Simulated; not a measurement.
# What PBE and r²SCAN cost for In3GaP4

The system is a periodic cell of composition In3GaP4. A relaxation of cell and atoms at the r²SCAN level (16 atoms, 4×4×4 k mesh) finished in 2.8 min, on 8 threads of an Intel Xeon Platinum 8259CL (Cascade Lake). Every run below took under five minutes.

Starting cell: 16 atoms, space group P1, edges of 7.060, 7.060 and 8.152 Å, angles of 90°, 106.8° and 99.6°, 23.94 Å³ per atom. Relaxations of cell and atoms, computed with an electronic-structure code. Settings: a 4×4×4 k mesh; no spin polarisation.

| Method | Basis | Relaxed volume (Å³/atom) | Gap (eV) | Wall time | Hardware |
| --- | --- | --- | --- | --- | --- |
| PBE | PAW (an earlier set), 420 eV | 25.00 | 0.61 | 52 s | 8 threads, Intel Xeon Platinum 8488C (Sapphire Rapids) |
| PBEsol | PAW (an earlier set), 420 eV | 23.95 | 0.77 | 48 s | 8 threads, Intel Xeon Platinum 8488C (Sapphire Rapids) |
| r²SCAN | PAW (an earlier set), 500 eV | 24.30 | 1.23 | 2.8 min | 8 threads, Intel Xeon Platinum 8259CL (Cascade Lake) |

No ratio to PBE is drawn for r²SCAN, since the runs differ in hardware and settings.

The r²SCAN run was launched with `dft run input.yaml --threads 8 --pin off --max-ram 22528MiB --backend cpu --events-out ev --progress --plain --runs-dir out`.

Each time is the wall time of a single run on a shared host, where other jobs can slow it. The times of the program are those of a development build of December 2026. Gaps are read on the k mesh, which can miss the band edges. Results belong to these settings; their convergence is not shown here.
